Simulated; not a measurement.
What HF and r²SCAN cost for CH7AlSSi

CH7AlSSi (SMILES C[SiH]=[S+][AlH3-]) has 11 atoms, and is taken here as neutral and with spin multiplicity 1. A run at the r²SCAN-D4/def2-SVP level (103 basis functions) needed 2.1 s, on 2 threads of an Arm Neoverse V1. Every run below took under ten seconds.

Neighbour distances include: Si–S 2.02 Å, Al–S 2.42 Å, Si–C 1.89 Å, Si–H 1.46 Å. Single points, run with an electronic-structure code. Each run used 2 threads of an Arm Neoverse V1.

Method     Basis                     Energy (hartree)  Wall time  Notes
r²SCAN-D4  def2-SVP (103 functions)  −971.99945        2.1 s      no search from other starts
HF         STO-3G (39 functions)     −959.23734        0.16 s

No ratio is drawn from the two times, since the runs differ in settings.

The r²SCAN-D4/def2-SVP run was launched with:
    dft run input.yaml --threads 2 --pin off --max-ram 4350MiB --events-out events.jsonl --progress --plain --runs-dir runs

Each time is the wall time of a single run on a host shared with other jobs, which makes it rough. The times of the program are those of a development build of December 2026. Unless noted, its times include a search for a lower state from other starts. The results hold for the settings shown, and need not be converged.
